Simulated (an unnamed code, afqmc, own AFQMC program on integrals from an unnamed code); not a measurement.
# What PBE and CCSD(T) cost for AlGeH2

AlGeH2 has 4 atoms, and is taken here with a charge of −1 and with spin multiplicity 1. A run at the CCSD(T)/def2-QZVPPD level (237 basis functions) needed 12 s in the unnamed code, on one NVIDIA H100 GPU and 1 thread of an AMD EPYC 7R13 (Zen 3).

Neighbour distances: Al–Ge 2.43 Å, Ge–H 1.68 Å. Single points, run with the unnamed code.

| Method | Basis | Energy (hartree) | Correlation energy (hartree) | Wall time | Hardware | Notes |
| --- | --- | --- | --- | --- | --- | --- |
| PBE | def2-TZVPD (115 functions) | −2320.19310 | – | 3.2 s | 1 thread, AMD EPYC 7R13 (Zen 3) | unrestricted |
| r²SCAN | def2-TZVPD (115 functions) | −2320.60289 | – | 8.0 s | 1 thread, AMD EPYC 7R13 (Zen 3) | unrestricted |
| HF | aug-cc-pVDZ (81 functions) | −2318.38823 | – | 10 s | 1 × NVIDIA H100 + 1 thread, AMD EPYC 7R13 (Zen 3) | unrestricted |
| B3LYP | def2-TZVPD (115 functions) | −2320.71437 | – | 4.2 s | 1 thread, AMD EPYC 7R13 (Zen 3) | unrestricted |
| PBE0 | def2-TZVPD (115 functions) | −2320.26513 | – | 4.5 s | 1 thread, AMD EPYC 7R13 (Zen 3) | unrestricted |
| ωB97M-V | def2-TZVPD (115 functions) | −2320.50346 | – | 14 s | 1 thread, AMD EPYC 7R13 (Zen 3) | unrestricted |
| B2PLYP | def2-TZVPD (115 functions) | −2320.10341 | – | 9.0 s | 1 thread, AMD EPYC 7R13 (Zen 3) | 19 frozen orbitals; unrestricted |
| CCSD(T) | def2-TZVPPD (136 functions) | −2318.66812 | −0.24517 | 11 s | 1 × NVIDIA H100 + 1 thread, AMD EPYC 7R13 (Zen 3) | 19 frozen orbitals |
| CCSD(T) | def2-QZVPPD (237 functions) | −2318.72671 | −0.25476 | 12 s | 1 × NVIDIA H100 + 1 thread, AMD EPYC 7R13 (Zen 3) | 19 frozen orbitals |
| CCSDT(Q) | aug-cc-pVDZ (81 functions) | −2318.60798 | −0.21974 | 12 s | 1 × NVIDIA H100 + 1 thread, AMD EPYC 7R13 (Zen 3) | 19 frozen orbitals |

No ratio to PBE/def2-TZVPD is drawn for the higher levels, because of different hardware or settings or searches for a lower state. The highest filled level lies above zero in at least one run, where the extra charge is then held only by the finite basis.

The geometry is the same as above. Single point, computed with afqmc (an in-house AFQMC program). Settings: aug-cc-pVDZ (81 functions); 10 correlated electrons; integrals made beforehand. AFQMC/CISD (phaseless, with the CISD trial state; statistical error 0.19 millihartree) result: energy −2318.60746 hartree.

The CCSD(T)/def2-QZVPPD run was launched with `dft run in.yaml --threads 1 --pin off --events-out ev --progress --plain --max-ram 24576MiB --backend cuda --devices 0, --max-vram 18GiB`.

Times are wall-clock times, each measured once on a shared host, where other jobs can slow it. Other jobs may have used the GPU too. The unnamed code was a development build of December 2026, and later builds may differ in speed. Unless noted, its times include a search for a lower state from other starts. The results hold for the settings shown, and need not be converged.
